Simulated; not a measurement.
# BSiH2Cl: results and run times by method

BSiH2Cl (SMILES [SiH2]=BCl) has 5 atoms, and is taken here as neutral and with spin multiplicity 1. A run at the r²SCAN-D4/def2-SVP level (60 basis functions) finished in 2.4 s, on 1 thread of an AMD EPYC (Zen 3). Every run below took under ten seconds.

Neighbour distances: B–Cl 1.67 Å, B–Si 1.83 Å, Si–H 1.46 Å. Single points, computed with an electronic-structure code. Hardware for each run: 1 thread of an AMD EPYC (Zen 3).

| Method | Basis | Energy (hartree) | Wall time | Notes |
| --- | --- | --- | --- | --- |
| r²SCAN-D4 | def2-SVP (60 functions) | −775.34530 | 2.4 s | no search from other starts |
| HF | STO-3G (25 functions) | −765.59411 | 0.73 s |  |

No cost ratio is given, since the runs differ in settings.

The r²SCAN-D4/def2-SVP run was launched with `dft run input.yaml --threads 1 --pin off --max-ram 2610MiB --events-out events.jsonl --progress --plain --runs-dir runs`.

Times are wall-clock times, each measured once on a host shared with other jobs, which makes it rough. The program was a development build of December 2026, and later builds may differ in speed. Unless noted, its times include a search for a lower state from other starts. Results belong to these settings; their convergence is not shown here.
